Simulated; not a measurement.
# SnGeNH6Cl: results and run times by method

SnGeNH6Cl (SMILES [Cl][GeH2][NH2+][SnH2-]) has 10 atoms, and is taken here as neutral and with spin multiplicity 1. A run at the r²SCAN-D4/def2-SVP level (120 basis functions) took 1.9 s, on 2 threads of an Intel Xeon 6975P-C (Granite Rapids). Every run below took under ten seconds.

Neighbour distances include: Sn–N 2.49 Å, Ge–Cl 2.07 Å, Ge–N 1.88 Å, Sn–H 1.79 Å. Single points, computed with an electronic-structure code. Hardware for each run: 2 threads of an Intel Xeon 6975P-C (Granite Rapids).

| Method | Basis | Energy (hartree) | HOMO–LUMO gap (eV) | Wall time | Notes |
| --- | --- | --- | --- | --- | --- |
| r²SCAN-D4 | def2-SVP (120 functions) | −2809.45196 | 3.54 | 1.9 s | no search from other starts; core potential |
| HF | STO-3G (65 functions) | −8526.88826 | – | 0.85 s |  |

No ratio is drawn from the two times, since the runs differ in settings.

The r²SCAN-D4/def2-SVP run was launched with `dft run input.yaml --threads 2 --pin off --max-ram 4350MiB --events-out events.jsonl --progress --plain --runs-dir runs`.

Times are wall-clock times, each measured once on a shared host, where other jobs can slow it. The times of the program are those of a development build of December 2026. Unless noted, its times include a search for a lower state from other starts. Results belong to these settings; their convergence is not shown here.
